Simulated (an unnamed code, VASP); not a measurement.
# NaSb at 3 levels of theory: results, times and hardware

The system is a crystal of composition NaSb.

Starting cell: 2 atoms, space group P4/mmm, edges of 3.598, 3.598 and 4.716 Å, angles of 90°, 30.52 Å³ per atom. Relaxations of cell and atoms, computed with the unnamed code. Settings: no spin polarisation.

| Method | Basis | k mesh | Relaxed volume (Å³/atom) | Gap (eV) | Wall time | Hardware |
| --- | --- | --- | --- | --- | --- | --- |
| PBE | PAW, 420 eV | 16×16×12 | 26.34 | none | 52 s | 1 thread, Intel Xeon 6975P-C (Granite Rapids) |
| r²SCAN | PAW, 500 eV | 6×6×4 | 25.57 | none | 18 s | 1 thread, virtual AMD Turin (Zen 5) |

No cost ratio is given, since the runs differ in hardware and settings.

Another cell: 4 atoms, space group P4/mmm, edges of 4.896, 4.896 and 4.695 Å, angles of 90°, 28.13 Å³ per atom. Single point with forces and stress, computed with VASP 6.6.1. Settings: plane waves to 400 eV with PAW (Na_pv, Sb); a 2×2×2 k mesh; no spin polarisation; HSE06. Result: no gap, pressure −1.5 GPa.

HSE06 includes a first step with PBE.

Each step of the HSE06 run was launched with `mpirun -np 1 vasp_std > vasp.out`.

Times are wall-clock times, each measured once on a shared host, where other jobs can slow it. The unnamed code was a development build of December 2026, and later builds may differ in speed. The 2×2×2 mesh is coarse, and a denser one would cost more. Results belong to these settings; their convergence is not shown here.
